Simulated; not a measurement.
# Si2H2OF at 11 levels of theory: results, times and hardware

Si2H2OF has 6 atoms, and is taken here as neutral and with spin multiplicity 2. A run at the CCSD(T)/def2-SVP level (74 basis functions) needed 8.7 s, on 1 thread of an Intel Xeon Platinum 8488C (Sapphire Rapids). Every run below took under ten seconds.

Neighbour distances: Si–F 1.65 Å, Si–O 1.66 to 1.68 Å, Si–H 1.50 Å. Single points, computed with an electronic-structure code. Settings: def2-SVP (74 functions); unrestricted. Each one ran with 1 thread of an Intel Xeon Platinum 8488C (Sapphire Rapids).

| Method | Energy (hartree) | Correlation energy (hartree) | Wall time | Notes |
| --- | --- | --- | --- | --- |
| PBE | −754.51325 | – | 1.9 s |  |
| SVWN5 | −751.50241 | – | 0.95 s |  |
| r²SCAN | −754.85369 | – | 4.2 s |  |
| HF | −753.07810 | – | 2.0 s |  |
| B3LYP | −755.02624 | – | 2.6 s |  |
| CAM-B3LYP | −754.95157 | – | 3.3 s |  |
| ωB97M-V | −754.90291 | – | 9.3 s |  |
| B2PLYP | −754.59938 | – | 4.2 s | 12 frozen orbitals |
| MP2 | −753.60244 | −0.52435 | 2.1 s | 12 frozen orbitals |
| RPA@PBE | −753.87424 | −0.84573 | 3.6 s | 12 frozen orbitals |
| CCSD(T) | −753.64584 | −0.56775 | 8.7 s | 12 frozen orbitals |

No ratio to PBE is drawn for the higher levels, because of different settings or searches for a lower state. MP2 gives 92 % of the correlation energy of CCSD(T).

The CCSD(T) run was launched with `dft run job.yaml --threads 1 --pin off --max-ram 3480MiB --events-out events.jsonl --progress --plain --runs-dir runs`.

Each time is the wall time of a single run on a shared host, where other jobs can slow it. The times of the program are those of a development build of December 2026. Unless noted, its times include a search for a lower state from other starts. The results hold for the settings shown, and need not be converged.
